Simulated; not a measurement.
# CH4F2NTa: results and run times by method

CH4F2NTa has 9 atoms, and is taken here with a charge of +1 and with spin multiplicity 2. A run at the BHLYP/ANO-RCC-VTZP level (280 basis functions) took 1.9 min, on 4 threads of an Arm Neoverse V1. Every run below took under five minutes.

Neighbour distances include: Ta–F 1.88 Å, Ta–N 1.76 Å, Ta–C 2.15 Å, N–H 1.01 Å. Single points with forces, computed with an electronic-structure code. Settings: unrestricted. Each one ran with 4 threads of an Arm Neoverse V1.
- RPBE (def2-SVP, 108 functions; density fitting; core potential): 7.0 s; energy −351.60490 hartree
- BHLYP (ANO-RCC-VTZP, 280 functions): 1.9 min; energy −15901.76456 hartree

No cost ratio is given, since the runs differ in settings.

The BHLYP/ANO-RCC-VTZP run was launched with `dft run in.yaml --threads 4 --pin off --events-out ev --progress --plain --max-ram 10444MiB`.

Times are wall-clock times, each measured once on a host shared with other jobs, which makes it rough. The program was a development build of December 2026, and later builds may differ in speed. Unless noted, its times include a search for a lower state from other starts. Results belong to these settings; their convergence is not shown here.
